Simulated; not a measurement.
# Timings for CaTiF6: PBE, HSE06 and more

The system is a crystal of composition CaTiF6. A run at the HSE06 level (8 atoms, 4×4×4 k mesh) took 2.1 min, on 4 threads of an Arm Neoverse V1. Every run below took under five minutes.

Cell: 8 atoms, space group Fm-3m, edges of 5.827 Å, angles of 60°, 17.49 Å³ per atom. Single points with forces and stress, run with an electronic-structure code. Settings: no spin polarisation.
- PBE (plane waves to 420 eV with PAW; 6×6×6 mesh; also bands on a path and fields on a grid): 6.9 s on 4 threads of an Arm Neoverse V1; gap 4.89 eV, pressure 2.4 GPa, largest force 0.229 eV/Å
- r²SCAN (plane waves to 500 eV with PAW; 4×4×4 mesh): 6.1 s on 2 threads of an Arm Neoverse V1; gap 5.39 eV, pressure 0.0 GPa, largest force 0.001 eV/Å
- HSE06 (plane waves to 420 eV with PAW; 4×4×4 mesh; also bands on a path): 2.1 min on 4 threads of an Arm Neoverse V1; gap 7.07 eV, pressure −0.2 GPa, largest force 0.205 eV/Å
- PBE0 (plane waves to 420 eV with PAW; 4×4×4 mesh; also bands on a path): 2.1 min on 4 threads of an Arm Neoverse V1; gap 7.86 eV, pressure −0.2 GPa, largest force 0.208 eV/Å

No ratio to PBE is drawn for r²SCAN, HSE06 or PBE0, since the runs differ in hardware or settings.

Starting cell: 8 atoms, space group Fm-3m, edges of 5.817 Å, angles of 60°, 17.39 Å³ per atom. Relaxation of cell and atoms, computed with an electronic-structure code. Further output: fields on a grid. Settings: plane waves to 500 eV with PAW; a 6×6×6 k mesh; no spin polarisation. r²SCAN+rVV10 took 2.9 min on 4 threads of an Arm Neoverse V1. Result: relaxed volume 14.18 Å³/atom, gap 5.56 eV.

The HSE06 run was launched with `dft run input.yaml --threads 4 --pin off --max-ram 5529MiB --backend cpu --events-out ev --progress --plain --runs-dir out`.

Times are wall-clock times, each measured once on a host shared with other jobs, which makes it rough. The times of the program are those of a development build of December 2026. Gaps are read on the k mesh, which can miss the band edges. The results hold for the settings shown, and need not be converged.
